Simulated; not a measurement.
# How long does PBE0 take for Ti4S3?

Ti4S3 has 7 atoms, and is taken here as neutral and with spin multiplicity 3, which need not be its ground state. A run at the PBE0-D4/def2-TZVP level (291 basis functions) finished in 1.9 min, on 4 threads of an Arm Neoverse V2. Every run below took under five minutes.

Neighbour distances: Ti–Ti 2.51 to 2.79 Å, Ti–S 2.32 to 2.36 Å. Single points, run with an electronic-structure code. Settings: def2-TZVP (291 functions); unrestricted; no search from other starts. Hardware for each run: 4 threads of an Arm Neoverse V2.

| Method | Energy (hartree) | Wall time | Notes |
| --- | --- | --- | --- |
| PBE-D4 | −4591.37975 | 80 s | started from an earlier run |
| r²SCAN-D4 | −4592.52552 | 2.2 min | started from an earlier run |
| PBE0-D4 | −4591.46557 | 1.9 min |  |

No ratio to PBE-D4 is drawn for r²SCAN-D4 or PBE0-D4, because of different settings or a start from an earlier run. ⟨S²⟩ of the unrestricted determinant reaches 3.51, against 2.00 for a pure spin state.

The PBE0-D4 run was launched with `dft run in.yaml --threads 4 --pin off --events-out ev --progress --plain --max-ram 6963MiB`.

Each time is the wall time of a single run on a host shared with other jobs, which makes it rough. The times of the program are those of a development build of December 2026. The results hold for the settings shown, and need not be converged.
